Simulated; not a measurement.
# CH3MgP: results and run times by method

CH3MgP has 6 atoms, and is taken here as neutral and with spin multiplicity 1. A run at the r²SCAN-D4/def2-SVP level (65 basis functions) needed 1.0 s, on 2 threads of an Arm Neoverse V1. Every run below took under ten seconds.

Neighbour distances include: Mg–P 2.92 Å, C–P 1.55 Å, Mg–C 2.69 Å, Mg–H 1.63 Å. Single points, run with an electronic-structure code. Each one ran with 2 threads of an Arm Neoverse V1.
- r²SCAN-D4 (def2-SVP, 65 functions; no search from other starts): 1.0 s; energy −580.94452 hartree
- HF (STO-3G, 26 functions): 0.10 s; energy −573.01248 hartree

No cost ratio is given, since the runs differ in settings.

The r²SCAN-D4/def2-SVP run was launched with `dft run input.yaml --threads 2 --pin off --max-ram 4350MiB --events-out events.jsonl --progress --plain --runs-dir runs`.

Times are wall-clock times, each measured once on a host shared with other jobs, which makes it rough. The times of the program are those of a development build of December 2026. Unless noted, its times include a search for a lower state from other starts. The results hold for the settings shown, and need not be converged.
